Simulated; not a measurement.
# The cost of calculations on Zr32NO63

The system is a supercell of composition Zr32NO63 with a charge of −1 per cell. A run at the HSE06 level (96 atoms, 1×1×1 k mesh) needed 76 s, on 8 threads of an Intel Xeon 6975P-C (Granite Rapids), building on an earlier run.

Cell: 96 atoms, edges of 10.241, 10.241 and 10.568 Å, angles of 90°, 11.55 Å³ per atom. Single points with forces, run with an electronic-structure code. Settings: a 1×1×1 k mesh; no spin polarisation. Each one ran with 8 threads of an Intel Xeon 6975P-C (Granite Rapids).

| Method | Basis | Gap (eV) | Largest force (eV/Å) | Wall time | Notes |
| --- | --- | --- | --- | --- | --- |
| PBE | PAW (an earlier set), 420 eV | 3.63 | 0.032 | 3.5 s | started from an earlier run |
| r²SCAN | PAW (an earlier set), 500 eV | 4.10 | 0.057 | 8.4 s |  |
| HSE06 | PAW (an earlier set), 420 eV | 5.09 | 0.100 | 76 s | started from an earlier run; also populations and analysis of states |

No ratio to PBE is drawn for r²SCAN or HSE06, since the runs differ in settings. The gap is 1.46 eV wider with HSE06 than with PBE.

Another structure of this composition, at the start: 96 atoms, edges of 10.513, 10.100 and 10.141 Å, angles of 90°, 11.22 Å³ per atom. Relaxation of the atoms, computed with an electronic-structure code. Further output: populations and analysis of states. Settings: plane waves to 420 eV with PAW; a 1×1×1 shifted k mesh; no spin polarisation; symmetry off. HSE06 took 45 s on one NVIDIA GB200 GPU and 8 threads of an Arm Neoverse V2. Result: gap 5.17 eV.

The HSE06 (single point) run was launched with `dft run input.yaml --threads 8 --pin off --max-ram 19783MiB --backend cpu --events-out ev --progress --plain --runs-dir out`.

Times are wall-clock times, each measured once on a host shared with other jobs, which makes it rough. Other jobs may have used the GPU too. The times of the program are those of a development build of December 2026. Gaps lie between the cell's highest filled and lowest empty level on the k mesh. Results belong to these settings; their convergence is not shown here.
